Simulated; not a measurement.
Timings for CH3F3SSi: r²SCAN and PBE0

CH3F3SSi (SMILES CS[Si](F)(F)F) has 9 atoms, and is taken here as neutral and with spin multiplicity 3, which need not be its ground state. A run at the PBE0/def2-SVPD level (164 basis functions) finished in 9.6 s, on 2 threads of an Arm Neoverse V2. Every run below took under ten seconds.

Neighbour distances: Si–S 2.09 Å, Si–F 1.60 Å, C–S 1.83 Å, C–H 1.10 Å. Single point, run with an electronic-structure code. Settings: def2-SVPD (164 functions); unrestricted. PBE0 took 9.6 s on 2 threads of an Arm Neoverse V2. Result: energy −1026.09969 hartree.

Another geometry was used too. Neighbour distances: Si–S 2.10 Å, Si–F 1.58 to 1.59 Å, C–S 1.83 Å, C–H 1.08 Å. Single point, computed with an electronic-structure code. Settings: def2-SVP (107 functions); unrestricted; no search from other starts. r²SCAN-D4 took 3.6 s on 2 threads of an Arm Neoverse V2. Result: energy −1026.45085 hartree.

The PBE0/def2-SVPD run was launched with:
    dft run input.yaml --threads 2 --pin off --max-ram 5220MiB --events-out events.jsonl --progress --plain --runs-dir runs

Each time is the wall time of a single run on a shared host, where other jobs can slow it. The program was a development build of December 2026, and later builds may differ in speed. Unless noted, its times include a search for a lower state from other starts. The results hold for the settings shown, and need not be converged.
